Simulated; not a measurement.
# What r²SCAN and CCSD(T) cost for CH2BGaN

CH2BGaN (SMILES B[C][N][Ga]) has 6 atoms, and is taken here as neutral and with spin multiplicity 2. A run at the CCSD(T)/def2-SVP level (84 basis functions) needed 14 s, on 2 threads of an Intel Xeon at 2.7 GHz.

Neighbour distances: Ga–N 1.99 Å, C–N 1.20 Å, B–C 1.49 Å, B–H 1.21 Å. Single points, run with an electronic-structure code. Settings: unrestricted. Each run used 2 threads of an Intel Xeon at 2.7 GHz.

| Method | Basis | Energy (hartree) | Correlation energy (hartree) | Dipole (D) | Wall time | Notes |
| --- | --- | --- | --- | --- | --- | --- |
| PBE0 | def2-TZVPD (183 functions) | −2043.37696 | – | 3.90 | 8.1 s | also forces |
| MP2 | def2-TZVPP (169 functions) | −2042.07124 | −0.62854 | – | 14 s | 12 frozen orbitals |
| CCSD(T) | def2-SVP (84 functions) | −2041.64476 | −0.58735 | – | 14 s | 12 frozen orbitals |

No ratio to PBE0/def2-TZVPD is drawn for MP2/def2-TZVPP or CCSD(T)/def2-SVP, since the runs differ in settings.

Another geometry was used too. Neighbour distances: Ga–N 1.93 Å, C–N 1.21 Å, B–C 1.45 Å, B–H 1.17 Å. Single point, run with an electronic-structure code. Settings: def2-SVP (84 functions); unrestricted; no search from other starts. r²SCAN-D4 took 3.3 s on 2 threads of an Intel Xeon at 2.7 GHz. Result: energy −2043.31985 hartree.

The CCSD(T)/def2-SVP run was launched with `dft run input.yaml --threads 2 --pin off --max-ram 4350MiB --events-out events.jsonl --progress --plain --runs-dir runs`.

Times are wall-clock times, each measured once on a shared host, where other jobs can slow it. The program was a development build of December 2026, and later builds may differ in speed. Unless noted, its times include a search for a lower state from other starts. The results hold for the settings shown, and need not be converged.
